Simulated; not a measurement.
The cost of calculations on C2H4BClF2

C2H4BClF2 (SMILES FB(F)CCCl) has 10 atoms, and is taken here as neutral and with spin multiplicity 3, which need not be its ground state. A run at the PBE0/def2-SVPD level (165 basis functions) finished in 13 s, on 2 threads of an Intel Xeon 6975P-C (Granite Rapids). Every run below took under a minute.

Neighbour distances include: C–Cl 1.79 Å, B–F 1.32 Å, C–C 1.51 Å, B–C 1.57 Å. Single point, computed with an electronic-structure code. Settings: def2-SVPD (165 functions); unrestricted. PBE0 took 13 s on 2 threads of an Intel Xeon 6975P-C (Granite Rapids). Result: energy −762.42524 hartree.

Another geometry was used too. Neighbour distances include: C–Cl 1.79 Å, B–F 1.31 to 1.32 Å, C–C 1.53 Å, B–C 1.59 Å. Single point, computed with an electronic-structure code. Settings: def2-SVP (108 functions); unrestricted; no search from other starts. r²SCAN-D4 took 2.8 s on 2 threads of an Intel Xeon 6975P-C (Granite Rapids). Result: energy −762.68172 hartree.

The PBE0/def2-SVPD run was launched with:
    dft run input.yaml --threads 2 --pin off --max-ram 4350MiB --events-out events.jsonl --progress --plain --runs-dir runs

Times are wall-clock times, each measured once on a shared host, where other jobs can slow it. The times of the program are those of a development build of December 2026. Unless noted, its times include a search for a lower state from other starts. Results belong to these settings; their convergence is not shown here.
